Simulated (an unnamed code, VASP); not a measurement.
# Timings for MgCAs2: PBE, HSE06 and more

The system is a crystal of composition MgCAs2. A run at the HSE06 level (8 atoms, 4×4×4 k mesh) took 1.8 min in the unnamed code, on one NVIDIA H100 GPU and 2 threads of an AMD EPYC 7R13 (Zen 3).

Cell: 8 atoms, space group I-42d, edges of 5.844 Å, angles of 120.5°, 120.5° and 89.1°, 17.50 Å³ per atom. Single points with forces, stress and bands on a path, computed with the unnamed code. Settings: no spin polarisation.

| Method | Basis | k mesh | Gap (eV) | Pressure (GPa) | Largest force (eV/Å) | Wall time | Hardware | Notes |
| --- | --- | --- | --- | --- | --- | --- | --- | --- |
| PBE | PAW, 420 eV | 6×6×6 | 0.05 | 1.9 | 0.013 | 22 s | 2 threads, AMD EPYC 7R13 (Zen 3) |  |
| r²SCAN | PAW, 500 eV | 6×6×6 | 0.15 | 0.0 | 0.002 | 21 s | 2 threads, AMD EPYC 7R13 (Zen 3) |  |
| HSE06 | PAW, 420 eV | 4×4×4 | 0.42 | −1.1 | 0.166 | 1.8 min | 1 × NVIDIA H100 + 2 threads, AMD EPYC 7R13 (Zen 3) | also fields on a grid |

No ratio to PBE is drawn for r²SCAN or HSE06, since the runs differ in hardware or settings.

Starting cell: 8 atoms, space group I-42d, edges of 5.778 Å, angles of 119.5°, 119.5° and 91°, 17.19 Å³ per atom. Relaxation of cell and atoms, computed with VASP 6.6.1. Settings: plane waves to 660 eV with PAW (As, C, Mg); a 6×6×6 k mesh; no spin polarisation; r²SCAN+rVV10 with 1 MPI rank on an Intel Xeon. Result: relaxed volume 17.33 Å³/atom, gap 0.06 eV.

r²SCAN+rVV10 includes a first relaxation with PBE.

Each step of the r²SCAN+rVV10 run was launched with `mpirun -np 1 vasp_std > vasp.out`.

Each time is the wall time of a single run on a shared host, where other jobs can slow it. Other jobs may have used the GPU too. The unnamed code was a development build of December 2026, and later builds may differ in speed. Gaps are read on the k mesh, which can miss the band edges. Results belong to these settings; their convergence is not shown here.
